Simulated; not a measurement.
# Timings for TaHCl4F2: LDA and B3LYP

TaHCl4F2 has 8 atoms, and is taken here as neutral and with spin multiplicity 1. A geometry optimisation at the B3LYP-D4/def2-SVP level (137 basis functions) needed 31 s, on 4 threads of an Arm Neoverse V2. Every run below took under a minute.

Neighbour distances at the start: Ta–Cl 2.29 to 2.44 Å, Ta–F 1.85 Å, F–H 0.93 Å. No bond of normal length joins TaCl4F and HF, which come within 2.57 Å. Geometry optimisation, computed with an electronic-structure code. Settings: def2-SVP (137 functions); core potential. B3LYP-D4 took 31 s on 4 threads of an Arm Neoverse V2. Result: energy −2097.78155 hartree, dipole 2.14 D.

Neighbour distances at the start: Ta–Cl 2.24 to 2.43 Å, Ta–F 1.87 Å, F–H 0.94 Å. No bond of normal length joins TaCl4F and HF, which come within 2.56 Å. Geometry optimisation, computed with an electronic-structure code. Settings: def2-SVP (137 functions); core potential. LDA took 19 s on 4 threads of an Arm Neoverse V2. Result: energy −2090.39053 hartree, dipole 1.09 D.

The B3LYP-D4 run was launched with `dft run input.yaml --threads 4 --pin off --max-ram 5120MiB --backend cpu --events-out ev --progress --plain --runs-dir out`.

Each time is the wall time of a single run on a host shared with other jobs, which makes it rough. The times of the program are those of a development build of December 2026. Unless noted, its times include a search for a lower state from other starts. Results belong to these settings; their convergence is not shown here.
